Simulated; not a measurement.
# CH5AlFGa at 4 levels of theory: results, times and hardware

CH5AlFGa has 9 atoms, and is taken here as neutral and with spin multiplicity 1. A run at the CCSD(T)/def2-SVP level (103 basis functions) needed 32 s, on 1 thread of an AMD EPYC (Zen 3). Every run below took under a minute.

Neighbour distances include: Ga–Al 2.92 Å, Ga–F 2.07 Å, Al–F 1.81 Å, Al–C 1.97 Å. Single points, run with an electronic-structure code. Hardware for each run: 1 thread of an AMD EPYC (Zen 3).
- PBE0 (def2-TZVPD, 219 functions; also forces): 48 s; energy −2307.87554 hartree, HOMO–LUMO gap 5.39 eV, dipole 2.52 D
- MP2 (def2-TZVPP, 222 functions; 16 frozen orbitals): 24 s; energy −2306.27010 hartree, correlation energy −0.73226 hartree
- CCSD(T) (def2-SVP, 103 functions; 16 frozen orbitals): 32 s; energy −2305.68809 hartree, correlation energy −0.65343 hartree

No ratio to PBE0/def2-TZVPD is drawn for MP2/def2-TZVPP or CCSD(T)/def2-SVP, since the runs differ in settings.

Another geometry was used too. Neighbour distances include: Ga–Al 2.80 Å, Ga–F 2.12 Å, Al–F 1.82 Å, Al–C 1.98 Å. Single point, run with an electronic-structure code. Settings: def2-SVP (103 functions); no search from other starts. r²SCAN-D4 took 7.3 s on 1 thread of an AMD EPYC (Zen 3). Result: energy −2307.77713 hartree.

The CCSD(T)/def2-SVP run was launched with `dft run input.yaml --threads 1 --pin off --max-ram 2610MiB --events-out events.jsonl --progress --plain --runs-dir runs`.

Times are wall-clock times, each measured once on a shared host, where other jobs can slow it. The times of the program are those of a development build of December 2026. Unless noted, its times include a search for a lower state from other starts. The results hold for the settings shown, and need not be converged.
